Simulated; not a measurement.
# The cost of calculations on KSr8Ti7O24

The system is a supercell of composition KSr8Ti7O24 with a charge of −3 per cell. A run at the HSE06 level (40 atoms, 1×1×1 shifted k mesh) finished in 83 s, on 7 threads of an Arm Neoverse V2. Every run below took under five minutes.

Starting cell: 40 atoms, edges of 7.783 Å, angles of 90°, 11.79 Å³ per atom. Relaxation of the atoms, computed with an electronic-structure code. Further output: populations. Settings: plane waves to 420 eV with PAW; a 1×1×1 shifted k mesh; no spin polarisation; symmetry off. PBEsol took 30 s on 7 threads of an Arm Neoverse V2. Result: gap 2.39 eV.

Cell: 40 atoms, edges of 7.783 Å, angles of 90°, 11.79 Å³ per atom. Its atoms' positions may differ from those above. Single point with forces, populations and analysis of states, computed with an electronic-structure code. Settings: plane waves to 420 eV with PAW; a 1×1×1 shifted k mesh; no spin polarisation; symmetry off. HSE06 took 83 s on 7 threads of an Arm Neoverse V2. Result: gap 3.98 eV, largest force 0.494 eV/Å.

The HSE06 run was launched with `dft run in.yaml --threads 7 --pin off --max-ram 13300MiB --runs-dir r --events-out ev --progress --plain`.

Times are wall-clock times, each measured once on a shared host, where other jobs can slow it. The program was a development build of December 2026, and later builds may differ in speed. Gaps lie between the cell's highest filled and lowest empty level on the k mesh. The 1×1×1 mesh is coarse, and a denser one would cost more. Results belong to these settings; their convergence is not shown here.
